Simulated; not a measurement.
# The cost of calculations on In10As11H28

In10As11H28 has 49 atoms, and is taken here with a charge of +2 and with spin multiplicity 2. A run at the B3LYP-D4/def2-TZVP level (1196 basis functions) needed 43 s, on one NVIDIA H100 GPU and 11 threads of an AMD EPYC 7R13 (Zen 3), building on an earlier run. Every run below took under a minute.

Neighbour distances: In–As 2.64 to 2.82 Å, In–H 1.73 to 1.74 Å, As–H 1.53 Å. Single points, computed with an electronic-structure code. Settings: def2-TZVP (1196 functions); unrestricted; no search from other starts; density fitting; core potential. Each one ran with one NVIDIA H100 GPU and 11 threads of an AMD EPYC 7R13 (Zen 3).

| Method | Energy (hartree) | Wall time | Notes |
| --- | --- | --- | --- |
| PBE-D4 | −26509.12559 | 16 s | started from an earlier run |
| B3LYP-D4 | −26514.03762 | 43 s | started from an earlier run |
| PBE0-D4 | −26509.85493 | 34 s |  |

No ratio to PBE-D4 is drawn for B3LYP-D4 or PBE0-D4, because of different settings or a start from an earlier run.

The B3LYP-D4 run was launched with `dft run in.yaml --threads 11 --pin off --events-out ev --progress --plain --max-ram 120832MiB --backend cuda --devices 0, --max-vram 75GiB`.

Each time is the wall time of a single run on a host shared with other jobs, which makes it rough. The program was a development build of December 2026, and later builds may differ in speed. Results belong to these settings; their convergence is not shown here.
